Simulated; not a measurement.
# C5H8BN at 2 levels of theory: results, times and hardware

C5H8BN (SMILES CC1=CC=C(N)B1) has 15 atoms, and is taken here as neutral and with spin multiplicity 1. A run at the r²SCAN-D4/def2-SVP level (138 basis functions) finished in 1.4 s, on 2 threads of an Intel Xeon 6975P-C (Granite Rapids). Every run below took under ten seconds.

Neighbour distances include: C–N 1.37 Å, C–C 1.35 to 1.50 Å, B–C 1.55 to 1.61 Å, N–H 1.01 Å. Single points, run with an electronic-structure code. Each one ran with 2 threads of an Intel Xeon 6975P-C (Granite Rapids).

| Method | Basis | Energy (hartree) | HOMO–LUMO gap (eV) | Wall time | Notes |
| --- | --- | --- | --- | --- | --- |
| r²SCAN-D4 | def2-SVP (138 functions) | −274.52230 | 1.02 | 1.4 s | no search from other starts |
| HF | STO-3G (43 functions) | −269.71875 | – | 0.18 s |  |

No ratio is drawn from the two times, since the runs differ in settings.

The r²SCAN-D4/def2-SVP run was launched with `dft run input.yaml --threads 2 --pin off --max-ram 5220MiB --events-out events.jsonl --progress --plain --runs-dir runs`.

Times are wall-clock times, each measured once on a host shared with other jobs, which makes it rough. The program was a development build of December 2026, and later builds may differ in speed. Unless noted, its times include a search for a lower state from other starts. The results hold for the settings shown, and need not be converged.
